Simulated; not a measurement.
# CrSi: results and run times by method

CrSi has 2 atoms, and is taken here with a charge of +1 and with spin multiplicity 2. A run at the RPA@PBE/def2-TZVPP level (106 basis functions) needed 2.5 min, on one NVIDIA H100 GPU and 2 threads of an AMD EPYC 7R13 (Zen 3).

Neighbour distances: Cr–Si 2.32 Å. Single points, computed with an electronic-structure code. Settings: def2-TZVPP (106 functions); unrestricted.

| Method | Energy (hartree) | Correlation energy (hartree) | Wall time | Hardware | Notes |
| --- | --- | --- | --- | --- | --- |
| PBE | −1333.19013 | – | 95 s | 1 × NVIDIA H100 + 2 threads, AMD EPYC 7R13 (Zen 3) |  |
| r²SCAN | −1333.50806 | – | 1.9 min | 1 × NVIDIA H100 + 2 threads, AMD EPYC 7R13 (Zen 3) | also forces |
| HF | −1331.93211 | – | 53 s | 1 thread, AMD EPYC 7R13 (Zen 3) |  |
| B3LYP | −1333.59917 | – | 69 s | 1 × NVIDIA H100 + 2 threads, AMD EPYC 7R13 (Zen 3) |  |
| PBE0 | −1333.22616 | – | 63 s | 1 × NVIDIA H100 + 2 threads, AMD EPYC 7R13 (Zen 3) | also forces |
| ωB97M-V | −1333.46540 | – | 2.7 min | 1 × NVIDIA H100 + 2 threads, AMD EPYC 7R13 (Zen 3) | also forces |
| PBE-QIDH | −1332.89065 | – | 85 s | 1 × NVIDIA H100 + 2 threads, AMD EPYC 7R13 (Zen 3) | 14 frozen orbitals |
| RPA@PBE | −1332.24097 | −0.45078 | 2.5 min | 1 × NVIDIA H100 + 2 threads, AMD EPYC 7R13 (Zen 3) | 14 frozen orbitals |

No ratio to PBE is drawn for the higher levels, because of different settings or searches for a lower state. ⟨S²⟩ of the unrestricted determinant reaches 3.62, against 0.75 for a pure spin state.

The RPA@PBE run was launched with `dft run in.yaml --threads 2 --pin off --events-out ev --progress --plain --max-ram 24576MiB --backend cuda --devices 0, --max-vram 18GiB`.

Times are wall-clock times, each measured once on a shared host, where other jobs can slow it. Other jobs may have used the GPU too. The program was a development build of December 2026, and later builds may differ in speed. Unless noted, its times include a search for a lower state from other starts. The results hold for the settings shown, and need not be converged.
